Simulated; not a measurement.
Mg3Se4: results and run times by method

Mg3Se4 has 7 atoms, and is taken here with a charge of −1 and with spin multiplicity 2. A run at the MP2/def2-SVPD level (227 basis functions) needed 33 s, on 4 threads of an Arm Neoverse V1, building on an earlier run. Every run below took under a minute.

Neighbour distances: Mg–Se 2.45 to 2.56 Å, Mg–Mg 3.06 to 3.13 Å. Single points, computed with an electronic-structure code. Settings: unrestricted; no search from other starts; started from an earlier run. Hardware for each run: 4 threads of an Arm Neoverse V1.

Method     Basis                      Energy (hartree)  Correlation energy (hartree)  Wall time  Notes
LDA        def2-SVP (182 functions)   −10188.98876      –                             4.1 s
PBE-D4     def2-SVP (182 functions)   −10203.69377      –                             8.5 s      also forces
r²SCAN-D4  def2-SVP (182 functions)   −10205.41546      –                             23 s
PBE0-D4    def2-SVP (182 functions)   −10204.05859      –                             15 s
MP2        def2-SVPD (227 functions)  −10198.30335      −1.06719                      33 s       39 frozen orbitals

No ratio to PBE-D4/def2-SVP is drawn for r²SCAN-D4/def2-SVP, PBE0-D4/def2-SVP or MP2/def2-SVPD, since the runs differ in settings.

The MP2/def2-SVPD run was launched with:
    dft run in.yaml --threads 4 --pin off --events-out ev --progress --plain --max-ram 4787MiB

Each time is the wall time of a single run on a shared host, where other jobs can slow it. The program was a development build of December 2026, and later builds may differ in speed. Results belong to these settings; their convergence is not shown here.
